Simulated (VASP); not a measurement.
What PBE and r²SCAN cost for NiF2

The system is a crystal of composition NiF2. A run at the r²SCAN+U level (6 atoms, 7×7×3 k mesh) needed 12 min in VASP, with 1 MPI rank on an Intel Xeon.

Cell: 6 atoms, space group C2/m, edges of 2.983, 2.983 and 7.174 Å, angles of 90°, 90° and 63°, 9.48 Å³ per atom. Single points with forces, stress and populations, run with VASP 6.6.1. Settings: a 7×7×3 k mesh; spin-polarised.

Method    Basis                Gap (eV)  Pressure (GPa)  Largest force (eV/Å)  Wall time  Hardware                                                 Notes
PBE+U     PAW (F, Ni), 520 eV  5.11      13.7            2.076                 2.4 min    1 MPI rank, Intel Xeon Platinum 8488C (Sapphire Rapids)  U = 7 eV on Ni
r²SCAN+U  PAW (F, Ni), 660 eV  4.40      9.9             2.103                 12 min     1 MPI rank, Intel Xeon                                   U = 2 eV on Ni

No cost ratio is given, since the runs differ in hardware and settings. The forces show that the atoms are well away from equilibrium. The time of r²SCAN+U includes a first step with PBE, which took 3.4 min.

Each step of the r²SCAN+U run was launched with:
    mpirun -np 1 vasp_std > vasp.out

Each time is the wall time of a single run on a shared host, where other jobs can slow it. Gaps are read on the k mesh, which can miss the band edges. The results hold for the settings shown, and need not be converged.
